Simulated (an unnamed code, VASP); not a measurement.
# How long does r²SCAN take for RhGe3N3?

The system is a crystal of composition RhGe3N3. A relaxation of cell and atoms at the r²SCAN+rVV10 level (7 atoms, 4×8×4 k mesh) finished in 2.0 min in the unnamed code, on 4 threads of an Arm Neoverse V1.

Starting cell: 7 atoms, space group Pm, edges of 5.699, 3.031 and 5.934 Å, angles of 90°, 108.2° and 90°, 13.91 Å³ per atom. Relaxation of cell and atoms, run with the unnamed code. Settings: plane waves to 500 eV with PAW; a 4×8×4 k mesh; no spin polarisation. r²SCAN+rVV10 took 2.0 min on 4 threads of an Arm Neoverse V1. Result: relaxed volume 13.83 Å³/atom, no gap.

The cell is the same as at the start above. Single point with forces, stress and fields on a grid, computed with VASP 6.6.1. Settings: plane waves to 600 eV with PAW (Ge_d, N, Rh_pv); a 4×8×4 k mesh; no spin polarisation; PBEsol. Result: no gap, pressure −0.3 GPa, largest force 0.058 eV/Å.

The r²SCAN+rVV10 run was launched with `dft run input.yaml --threads 4 --pin off --max-ram 4608MiB --backend cpu --events-out ev --progress --plain --runs-dir out`.

Times are wall-clock times, each measured once on a host shared with other jobs, which makes it rough. The unnamed code was a development build of December 2026, and later builds may differ in speed. The results hold for the settings shown, and need not be converged.
